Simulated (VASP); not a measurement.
Timings for SrZrO2: PBE and r²SCAN

The system is a crystal of composition SrZrO2. A run at the r²SCAN level (4 atoms, 12×12×6 k mesh) took 6.9 min in VASP, with 1 MPI rank on an AMD EPYC (Zen 5). Every run below took under ten minutes.

Cell: 4 atoms, space group P-6m2, edges of 3.299, 3.299 and 5.954 Å, angles of 90°, 90° and 120°, 14.03 Å³ per atom. Single points with forces and stress, computed with VASP 6.6.1. Settings: a 12×12×6 k mesh; no spin polarisation.

Method  Basis                          Gap (eV)  Pressure (GPa)  Largest force (eV/Å)  Wall time  Hardware                      Notes
PBE     PAW (O, Sr_sv, Zr_sv), 600 eV  none      0.5             0.036                 75 s       1 MPI rank, Intel Xeon
r²SCAN  PAW (O, Sr_sv, Zr_sv), 660 eV  none      −2.0            0.183                 6.9 min    1 MPI rank, AMD EPYC (Zen 5)  also fields on a grid

No ratio is drawn from the two times, since the runs differ in hardware and settings. The time of r²SCAN includes a first step with PBE, which took 80 s.

Each step of the r²SCAN run was launched with:
    mpirun -np 1 vasp_std > vasp.out

Each time is the wall time of a single run on a host shared with other jobs, which makes it rough. The results hold for the settings shown, and need not be converged.
